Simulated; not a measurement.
# Si3NH4 at 2 levels of theory: results, times and hardware

Si3NH4 has 8 atoms, and is taken here as neutral and with spin multiplicity 2. A run at the r²SCAN-D4/def2-SVP level (88 basis functions) needed 3.3 s, on 2 threads of an Intel Xeon 6975P-C (Granite Rapids). Every run below took under ten seconds.

Neighbour distances: Si–Si 2.76 Å, Si–N 1.73 to 1.75 Å, Si–H 1.46 to 1.51 Å. Single points, run with an electronic-structure code. Settings: unrestricted. Each run used 2 threads of an Intel Xeon 6975P-C (Granite Rapids).

| Method | Basis | Energy (hartree) | Wall time | Notes |
| --- | --- | --- | --- | --- |
| r²SCAN-D4 | def2-SVP (88 functions) | −925.13263 | 3.3 s | no search from other starts |
| HF | STO-3G (36 functions) | −912.80374 | 0.60 s |  |

No cost ratio is given, since the runs differ in settings.

The r²SCAN-D4/def2-SVP run was launched with `dft run input.yaml --threads 2 --pin off --max-ram 4350MiB --events-out events.jsonl --progress --plain --runs-dir runs`.

Each time is the wall time of a single run on a shared host, where other jobs can slow it. The times of the program are those of a development build of December 2026. Unless noted, its times include a search for a lower state from other starts. The results hold for the settings shown, and need not be converged.
